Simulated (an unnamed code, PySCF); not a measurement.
# Timings for C5H8ClNO: r²SCAN, CCSD(T) and more

C5H8ClNO (SMILES C=C(Cl)NC(=O)CC) has 16 atoms, and is taken here as neutral and with spin multiplicity 1. A run at the CCSD(T)/def2-SVP level (156 basis functions) needed 50 s in the unnamed code, on 4 threads of an Arm Neoverse V1.

Neighbour distances include: C–Cl 1.74 Å, C–O 1.21 Å, C–N 1.38 to 1.39 Å, C–C 1.33 to 1.52 Å. Single points, computed with the unnamed code. Each one ran with 4 threads of an Arm Neoverse V1.

| Method | Basis | Energy (hartree) | Correlation energy (hartree) | Wall time | Notes |
| --- | --- | --- | --- | --- | --- |
| MP2 | def2-TZVPP (371 functions) | −784.39111 | −1.44761 | 12 s | 12 frozen orbitals |
| CCSD(T) | def2-SVP (156 functions) | −783.68189 | −1.26381 | 50 s | 12 frozen orbitals |

No cost ratio is given, since the runs differ in settings.

Another geometry was used too. Neighbour distances include: C–Cl 1.74 Å, C–O 1.21 Å, C–N 1.38 to 1.39 Å, C–C 1.32 to 1.52 Å. TDDFT calculation with polarisability, run with PySCF 2.14.0 (with in-house routines). Settings: def2-SVPD (234 functions); density fitting; PBE0 (6 singlets and 2 triplets). Result: lowest singlet excitation 5.35 eV, HOMO–LUMO gap 6.42 eV.

Another geometry was used too. Neighbour distances include: C–Cl 1.72 Å, C–O 1.20 Å, C–N 1.38 to 1.39 Å, C–C 1.33 to 1.52 Å. Single point, run with the unnamed code. Settings: def2-SVP (156 functions); no search from other starts. r²SCAN-D4 took 2.2 s on 4 threads of an Arm Neoverse V1. Result: energy −784.91790 hartree.

The CCSD(T)/def2-SVP run was launched with `dft run input.yaml --threads 4 --pin off --max-ram 7830MiB --events-out events.jsonl --progress --plain --runs-dir runs`.

Each time is the wall time of a single run on a shared host, where other jobs can slow it. The unnamed code was a development build of December 2026, and later builds may differ in speed. Unless noted, its times include a search for a lower state from other starts. The results hold for the settings shown, and need not be converged.
